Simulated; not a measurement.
# How long does PBE0 take for CH2BF2O?

CH2BF2O (SMILES [CH2+]OB(F)F) has 7 atoms, and is taken here with a charge of +1 and with spin multiplicity 3, which need not be its ground state. A run at the PBE0/def2-TZVPD level (212 basis functions) finished in 25 s, on 1 thread of an AMD EPYC (Zen 3). Every run below took under a minute.

Neighbour distances: C–O 1.24 Å, B–F 1.27 to 1.29 Å, B–O 1.48 Å, C–H 1.10 to 1.11 Å. Single point, computed with an electronic-structure code. Settings: def2-TZVPD (212 functions); unrestricted. PBE0 took 25 s on 1 thread of an AMD EPYC (Zen 3). Result: energy −338.50495 hartree.

Another geometry was used too. Neighbour distances: C–O 1.23 Å, B–F 1.27 to 1.28 Å, B–O 1.47 Å, C–H 1.10 Å. Single point, run with an electronic-structure code. Settings: def2-SVP (80 functions); unrestricted; no search from other starts. r²SCAN-D4 took 7.2 s on 1 thread of an AMD EPYC (Zen 3). Result: energy −338.29938 hartree.

The PBE0/def2-TZVPD run was launched with `dft run input.yaml --threads 1 --pin off --max-ram 2610MiB --events-out events.jsonl --progress --plain --runs-dir runs`.

Times are wall-clock times, each measured once on a shared host, where other jobs can slow it. The times of the program are those of a development build of December 2026. Unless noted, its times include a search for a lower state from other starts. The results hold for the settings shown, and need not be converged.
